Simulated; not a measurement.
TiH3 at 11 levels of theory: results, times and hardware

TiH3 has 4 atoms, and is taken here with a charge of +1 and with spin multiplicity 3, which need not be its ground state. A run at the CCSDT(Q)/def2-TZVPP level (106 basis functions) needed 47 s, on one NVIDIA H100 GPU and 2 threads of an AMD EPYC 7R13 (Zen 3). Every run below took under five minutes.

Neighbour distances: Ti–H 1.73 Å. Single points, computed with an electronic-structure code.

Method    Basis                       Energy (hartree)  Correlation energy (hartree)  Wall time  Hardware                                            Notes
PBE       def2-TZVPP (106 functions)  −850.54449        –                             8.0 s      1 × NVIDIA H100 + 2 threads, AMD EPYC 7R13 (Zen 3)  unrestricted
r²SCAN    def2-TZVPP (106 functions)  −850.73866        –                             15 s       1 × NVIDIA H100 + 2 threads, AMD EPYC 7R13 (Zen 3)  unrestricted; also forces
HF        def2-TZVPP (106 functions)  −849.73383        –                             14 s       1 thread, AMD EPYC 7R13 (Zen 3)                     unrestricted
B3LYP     def2-TZVPP (106 functions)  −850.79726        –                             4.1 s      1 × NVIDIA H100 + 2 threads, AMD EPYC 7R13 (Zen 3)  unrestricted
r²SCANh   def2-TZVPP (106 functions)  −850.72700        –                             16 s       1 × NVIDIA H100 + 2 threads, AMD EPYC 7R13 (Zen 3)  unrestricted
ωB97M-V   def2-TZVPP (106 functions)  −850.68925        –                             11 s       1 × NVIDIA H100 + 2 threads, AMD EPYC 7R13 (Zen 3)  unrestricted; also forces
B2PLYP    def2-TZVPP (106 functions)  −850.50816        –                             6.0 s      1 × NVIDIA H100 + 2 threads, AMD EPYC 7R13 (Zen 3)  9 frozen orbitals; unrestricted
RPA@PBE   def2-TZVPP (106 functions)  −849.96450        −0.30382                      14 s       1 × NVIDIA H100 + 2 threads, AMD EPYC 7R13 (Zen 3)  9 frozen orbitals; unrestricted
CCSD(T)   def2-TZVPP (106 functions)  −849.85000        −0.11616                      44 s       1 × NVIDIA H100 + 2 threads, AMD EPYC 7R13 (Zen 3)  9 frozen orbitals; unrestricted
CCSD(T)   def2-QZVPP (183 functions)  −849.87049        −0.11947                      63 s       1 × NVIDIA H100 + 2 threads, AMD EPYC 7R13 (Zen 3)  9 frozen orbitals; unrestricted
CCSDT(Q)  def2-TZVPP (106 functions)  −849.85317        −0.11933                      47 s       1 × NVIDIA H100 + 2 threads, AMD EPYC 7R13 (Zen 3)  9 frozen orbitals; unrestricted
full CI   def2-SVP (46 functions)     −849.71446        –                             35 s       1 × NVIDIA H100 + 2 threads, AMD EPYC 7R13 (Zen 3)  9 frozen orbitals; restricted open-shell

No ratio to PBE/def2-TZVPP is drawn for the higher levels, because of different settings or searches for a lower state. CCSDT(Q)/def2-TZVPP lies 3.17 millihartree below CCSD(T)/def2-TZVPP. The T1 diagnostic reaches 0.086, so coupled cluster is less dependable here than usual.

The CCSDT(Q)/def2-TZVPP run was launched with:
    dft run in.yaml --threads 2 --pin off --events-out ev --progress --plain --max-ram 16896MiB --backend cuda --devices 0, --max-vram 18GiB

Each time is the wall time of a single run on a host shared with other jobs, which makes it rough. Other jobs may have used the GPU too. The times of the program are those of a development build of December 2026. Unless noted, its times include a search for a lower state from other starts. Results belong to these settings; their convergence is not shown here.
